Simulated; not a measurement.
# What PBE and CCSD(T) cost for C2H4Si2

C2H4Si2 has 8 atoms, and is taken here as neutral and with spin multiplicity 1. A run at the CCSD(T)/def2-TZVPP level (202 basis functions) finished in 63 s, on 2 threads of an Arm Neoverse V2. Every run below took under five minutes.

Neighbour distances include: Si–Si 2.33 Å, Si–C 1.86 to 1.90 Å, C–C 1.27 Å, Si–H 1.50 to 1.51 Å. No bond of normal length joins C2H2Si2 and H2, which come within 2.77 Å. Single points, computed with an electronic-structure code. Settings: def2-TZVPP (202 functions). Each run used 2 threads of an Arm Neoverse V2.
- PBE-D4: 2.5 s; energy −657.04037 hartree
- r²SCAN-D4: 6.0 s; energy −657.32694 hartree
- B3LYP-D4: 3.4 s; energy −657.48218 hartree
- PBE0-D4: 3.7 s; energy −657.08379 hartree, HOMO–LUMO gap 3.07 eV
- ωB97M-V: 11 s; energy −657.34207 hartree
- CCSD(T) (12 frozen orbitals): 63 s; energy −656.35995 hartree, correlation energy −0.63688 hartree

At the same numerical settings on the same kind of machine, r²SCAN-D4 took about 2.4 times as long as PBE-D4, ωB97M-V about 4.5 times and CCSD(T) about 26 times.

The CCSD(T) run was launched with `dft run in.yaml --threads 2 --pin off --events-out ev --progress --plain --max-ram 4352MiB`.

Each time is the wall time of a single run on a shared host, where other jobs can slow it. The times of the program are those of a development build of December 2026. Unless noted, its times include a search for a lower state from other starts. The results hold for the settings shown, and need not be converged.
